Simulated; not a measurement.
# CHClF at 6 levels of theory: results, times and hardware

CHClF has 4 atoms, and is taken here with a charge of −1 and with spin multiplicity 1. A run at the CCSD(T)/def2-TZVPPD level (145 basis functions) took 12 s, on 2 threads of an Intel Xeon Platinum 8488C (Sapphire Rapids). Every run below took under a minute.

Neighbour distances: C–Cl 1.96 Å, C–F 1.43 Å, C–H 1.11 Å. Single points, computed with an electronic-structure code. Settings: def2-TZVPPD (145 functions). Each one ran with 2 threads of an Intel Xeon Platinum 8488C (Sapphire Rapids).
- PBE-D4: 0.90 s; energy −598.46548 hartree
- r²SCAN-D4: 1.5 s; energy −598.69534 hartree
- B3LYP-D4: 1.2 s; energy −598.81527 hartree
- PBE0-D4: 1.1 s; energy −598.49624 hartree, HOMO–LUMO gap 4.12 eV
- ωB97M-V: 3.3 s; energy −598.72836 hartree
- CCSD(T) (7 frozen orbitals): 12 s; energy −598.06877 hartree, correlation energy −0.67230 hartree

On like hardware and at like settings, ωB97M-V took about 2.2 times as long as r²SCAN-D4, and CCSD(T) about 7.6 times. The highest filled level lies above zero in at least one run, where the extra charge is then held only by the finite basis.

The CCSD(T) run was launched with `dft run in.yaml --threads 2 --pin off --events-out ev --progress --plain --max-ram 4352MiB`.

Times are wall-clock times, each measured once on a host shared with other jobs, which makes it rough. The times of the program are those of a development build of December 2026. Unless noted, its times include a search for a lower state from other starts. The results hold for the settings shown, and need not be converged.
